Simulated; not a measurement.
# LiMgHSeO2 at 2 levels of theory: results, times and hardware

LiMgHSeO2 has 6 atoms, and is taken here as neutral and with spin multiplicity 1. A run at the r²SCAN-D4/def2-SVP level (92 basis functions) needed 0.66 s, on 2 threads of an AMD EPYC 9R45 (Zen 5). Every run below took under ten seconds.

Neighbour distances include: Mg–Se 2.48 Å, Se–O 1.94 Å, Mg–O 1.69 Å, Li–Mg 2.78 Å. Single points, run with an electronic-structure code. Each run used 2 threads of an AMD EPYC 9R45 (Zen 5).

| Method | Basis | Energy (hartree) | Wall time | Notes |
| --- | --- | --- | --- | --- |
| r²SCAN-D4 | def2-SVP (92 functions) | −2759.67389 | 0.66 s | no search from other starts |
| HF | STO-3G (43 functions) | −2726.37438 | 0.20 s |  |

No ratio is drawn from the two times, since the runs differ in settings.

The r²SCAN-D4/def2-SVP run was launched with `dft run input.yaml --threads 2 --pin off --max-ram 4350MiB --events-out events.jsonl --progress --plain --runs-dir runs`.

Each time is the wall time of a single run on a shared host, where other jobs can slow it. The times of the program are those of a development build of December 2026. Unless noted, its times include a search for a lower state from other starts. Results belong to these settings; their convergence is not shown here.
